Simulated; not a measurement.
# How long does r²SCAN take for AlSbNH5O?

AlSbNH5O has 9 atoms, and is taken here as neutral and with spin multiplicity 1. A run at the r²SCAN-D4/def2-SVP level (97 basis functions) took 2.0 s, on 2 threads of an Intel Xeon Platinum 8259CL (Cascade Lake). Every run below took under ten seconds.

Neighbour distances include: Al–Sb 2.99 Å, Sb–N 2.15 Å, Al–O 1.65 Å, Al–N 2.00 Å. Single points, computed with an electronic-structure code. Each one ran with 2 threads of an Intel Xeon Platinum 8259CL (Cascade Lake).

| Method | Basis | Energy (hartree) | HOMO–LUMO gap (eV) | Wall time | Notes |
| --- | --- | --- | --- | --- | --- |
| r²SCAN-D4 | def2-SVP (97 functions) | −615.50502 | 0.44 | 2.0 s | no search from other starts; core potential |
| HF | STO-3G (51 functions) | −6620.84022 | – | 0.62 s |  |

No cost ratio is given, since the runs differ in settings.

The r²SCAN-D4/def2-SVP run was launched with `dft run input.yaml --threads 2 --pin off --max-ram 4350MiB --events-out events.jsonl --progress --plain --runs-dir runs`.

Times are wall-clock times, each measured once on a shared host, where other jobs can slow it. The program was a development build of December 2026, and later builds may differ in speed. Unless noted, its times include a search for a lower state from other starts. The results hold for the settings shown, and need not be converged.
